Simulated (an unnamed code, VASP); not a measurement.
The cost of calculations on B32As31Br

The system is a supercell of composition B32As31Br with a charge of +2 per cell. A run at the HSE06 level (64 atoms, 1×1×1 k mesh) took 3.2 min in VASP, on one NVIDIA H100 GPU and 1 MPI rank on an AMD EPYC 7R13 (Zen 3).

Cell: 64 atoms, edges of 9.536 Å, angles of 90°, 13.55 Å³ per atom. Single points with forces and stress, computed with VASP 6.6.1. Settings: plane waves to 420 eV with PAW (As, B, Br); no spin polarisation.

Method  k mesh         Largest force (eV/Å)  Wall time  Hardware                                             Notes
PBEsol  2×2×2 shifted  0.315                 9.5 min    1 MPI rank, AMD EPYC (Zen 5)                         also fields on a grid
HSE06   1×1×1          0.268                 3.2 min    1 × NVIDIA H100 + 1 MPI rank, AMD EPYC 7R13 (Zen 3)  PRECFOCK = Fast

No ratio is drawn from the two times, since the runs differ in hardware and settings. The time of HSE06 includes a first step with PBE, which took 45 s.

The cell is the same as above. Single points with forces and populations, computed with the unnamed code. Settings: no spin polarisation. Each run used one NVIDIA H100 GPU and 2 threads of an AMD EPYC 7R13 (Zen 3).

Method  Basis        k mesh         Gap (eV)  Largest force (eV/Å)  Notes
PBEsol  PAW, 420 eV  3×3×3          0.30      0.311
r²SCAN  PAW, 500 eV  1×1×1 shifted  1.53      0.176                 symmetry off; also analysis of states

Each step of the HSE06 run was launched with:
    mpirun -np 1 vasp_gam > vasp.out

Times are wall-clock times, each measured once on a shared host, where other jobs can slow it. Other jobs may have used the GPU too. The unnamed code was a development build of December 2026. Gaps lie between the cell's highest filled and lowest empty level on the k mesh. The results hold for the settings shown, and need not be converged.
